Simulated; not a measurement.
# C2H8AlGa at 2 levels of theory: results, times and hardware

C2H8AlGa has 12 atoms, and is taken here with a charge of +1 and with spin multiplicity 2. A run at the BHLYP-D3(BJ)-ATM/def2-TZVP level (195 basis functions) needed 19 s, on 4 threads of an Arm Neoverse V2. Every run below took under a minute.

Neighbour distances: Ga–Al 2.52 Å, Al–C 1.96 Å, Ga–H 1.59 Å, C–H 1.09 to 1.10 Å. Single point with forces, computed with an electronic-structure code. Settings: pcseg-2 (249 functions); unrestricted. SVWN5 took 3.2 s on 4 threads of an Arm Neoverse V2. Result: energy −2243.23502 hartree.

Another geometry was used too. Neighbour distances: Ga–Al 2.42 Å, Al–C 1.88 Å, Ga–H 1.52 Å, C–H 1.05 Å. The geometry need not be a minimum. Single point, computed with an electronic-structure code. Settings: def2-TZVP (195 functions); unrestricted. BHLYP-D3(BJ)-ATM took 19 s on 4 threads of an Arm Neoverse V2. Result: energy −2247.94473 hartree.

The BHLYP-D3(BJ)-ATM/def2-TZVP run was launched with `dft run in.yaml --threads 4 --pin off --events-out ev --progress --plain --max-ram 10444MiB`.

Each time is the wall time of a single run on a host shared with other jobs, which makes it rough. The times of the program are those of a development build of December 2026. Unless noted, its times include a search for a lower state from other starts. The results hold for the settings shown, and need not be converged.
